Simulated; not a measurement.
How long does ωB97X take for C2H2ClFOTi?

C2H2ClFOTi has 8 atoms, and is taken here with a charge of −1 and with spin multiplicity 2. A run at the ωB97X/pcseg-2 level (238 basis functions) needed 18 s, on 4 threads of an Arm Neoverse V2. Every run below took under a minute.

Neighbour distances include: Ti–Cl 2.19 Å, Ti–F 1.74 Å, Ti–O 1.75 Å, Ti–C 2.01 Å. Single point, run with an electronic-structure code. Settings: def2-mTZVP (142 functions); unrestricted. PBE-D3(BJ) took 6.5 s on 4 threads of an Arm Neoverse V2. Result: energy −1561.75869 hartree.

Another geometry was used too. Neighbour distances include: Ti–Cl 2.22 Å, Ti–F 1.71 Å, Ti–O 1.67 Å, Ti–C 2.05 Å. The geometry need not be a minimum. Single point, run with an electronic-structure code. Settings: pcseg-2 (238 functions); unrestricted; no search from other starts. ωB97X took 18 s on 4 threads of an Arm Neoverse V2. Result: energy −1562.37859 hartree.

The ωB97X/pcseg-2 run was launched with:
    dft run in.yaml --threads 4 --pin off --events-out ev --progress --plain --max-ram 10444MiB

Times are wall-clock times, each measured once on a host shared with other jobs, which makes it rough. The program was a development build of December 2026, and later builds may differ in speed. Unless noted, its times include a search for a lower state from other starts. The results hold for the settings shown, and need not be converged.
